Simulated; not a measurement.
# How long does CCSD(T) take for CH6GeSSi?

CH6GeSSi (SMILES [SiH3][GeH]1[CH2][S]1) has 10 atoms, and is taken here as neutral and with spin multiplicity 1. A run at the CCSD(T)/def2-TZVPP level (247 basis functions) took 39 s, on 4 threads of an AMD EPYC 9R45 (Zen 5).

Neighbour distances include: Ge–S 2.21 Å, Ge–Si 2.36 Å, Ge–C 1.94 Å, C–S 1.83 Å. Single points, computed with an electronic-structure code. Hardware for each run: 4 threads of an AMD EPYC 9R45 (Zen 5).

| Method | Basis | Energy (hartree) | Correlation energy (hartree) | HOMO–LUMO gap (eV) | Dipole (D) | Wall time | Notes |
| --- | --- | --- | --- | --- | --- | --- | --- |
| PBE-D4 | def2-TZVPP (247 functions) | −2805.74543 | – | 3.85 | 2.09 | 0.95 s | also forces |
| r²SCAN-D4 | def2-TZVPP (247 functions) | −2806.34708 | – | 4.24 | 2.22 | 1.6 s | also forces |
| B3LYP-D4 | def2-TZVPP (247 functions) | −2806.53422 | – | 5.38 | 2.26 | 1.9 s | also forces |
| PBE0-D4 | def2-TZVPP (247 functions) | −2805.86766 | – | 5.81 | – | 1.2 s |  |
| ωB97X-V | def2-TZVPP (247 functions) | −2806.12357 | – | 10.11 | – | 2.9 s |  |
| B2PLYP | def2-TZVPP (247 functions) | −2805.77260 | – | – | – | 2.1 s | 20 frozen orbitals |
| MP2 | def2-QZVPP (466 functions) | −2804.30770 | −1.02864 | – | – | 7.5 s | 20 frozen orbitals |
| CCSD(T) | def2-TZVPP (247 functions) | −2804.02423 | −0.80871 | – | – | 39 s | 20 frozen orbitals |

At the same numerical settings on the same kind of machine, B2PLYP/def2-TZVPP took about 1.7 times as long as PBE0-D4/def2-TZVPP, and CCSD(T)/def2-TZVPP about 31 times. No ratio to PBE0-D4/def2-TZVPP is drawn for MP2/def2-QZVPP, since the runs differ in settings.

The CCSD(T)/def2-TZVPP run was launched with `dft run in.yaml --threads 4 --pin off --events-out ev --progress --plain --max-ram 10444MiB`.

Each time is the wall time of a single run on a shared host, where other jobs can slow it. The times of the program are those of a development build of December 2026. Unless noted, its times include a search for a lower state from other starts. Results belong to these settings; their convergence is not shown here.
